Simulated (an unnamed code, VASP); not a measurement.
The cost of calculations on PtNi

The system is a crystal of composition PtNi. A relaxation of cell and atoms at the HSE06 level (2 atoms, 5×5×4 k mesh) finished in 2.9 min in the unnamed code, on 2 threads of an Arm Neoverse V1.

Starting cell: 2 atoms, space group P4/mmm, edges of 2.710, 2.710 and 3.578 Å, angles of 90°, 13.14 Å³ per atom. Relaxations of cell and atoms, run with the unnamed code. Settings: spin-polarised.

Method  Basis        k mesh   Relaxed volume (Å³/atom)  Gap (eV)  Net moment (μB)  Wall time  Hardware
PBE     PAW, 420 eV  10×10×8  13.42                     none      1.13             77 s       2 threads, Intel Xeon at 2.5 GHz (Skylake/Cascade Lake)
PBEsol  PAW, 420 eV  10×10×8  12.85                     none      1.07             70 s       2 threads, Intel Xeon at 2.5 GHz (Skylake/Cascade Lake)
r²SCAN  PAW, 500 eV  10×10×8  13.12                     none      1.36             32 s       2 threads, Intel Xeon 6975P-C (Granite Rapids)
HSE06   PAW, 420 eV  5×5×4    13.77                     none      1.78             2.9 min    2 threads, Arm Neoverse V1
PBE0    PAW, 420 eV  5×5×4    13.78                     none      1.78             1.9 min    1 × NVIDIA H100 + 2 threads, AMD EPYC 7R13 (Zen 3)

No ratio to PBE is drawn for r²SCAN, HSE06 or PBE0, since the runs differ in hardware and settings.

The cell is the same as at the start above. Single points with forces, stress and populations, computed with VASP 6.6.1. Settings: spin-polarised.

Method  Basis                 k mesh  Gap (eV)  Pressure (GPa)  Net moment (μB)
PBE     PAW (Ni, Pt), 520 eV  6×6×6   none      2.7             0.71
r²SCAN  PAW (Ni, Pt), 660 eV  6×6×6   none      −0.2            1.31
PBE0    PAW (Ni, Pt), 520 eV  6×6×4   none      4.7             1.38

The HSE06 run was launched with:
    dft run input.yaml --threads 2 --pin off --max-ram 5632MiB --backend cpu --events-out ev --progress --plain --runs-dir out

Each time is the wall time of a single run on a shared host, where other jobs can slow it. Other jobs may have used the GPU too. The times of the unnamed code are those of a development build of December 2026. With spin, its times can include a search for a lower state. The 5×5×4 mesh is coarse, and a denser one would cost more. Some runs may not have reached the lowest state. Results belong to these settings; their convergence is not shown here.
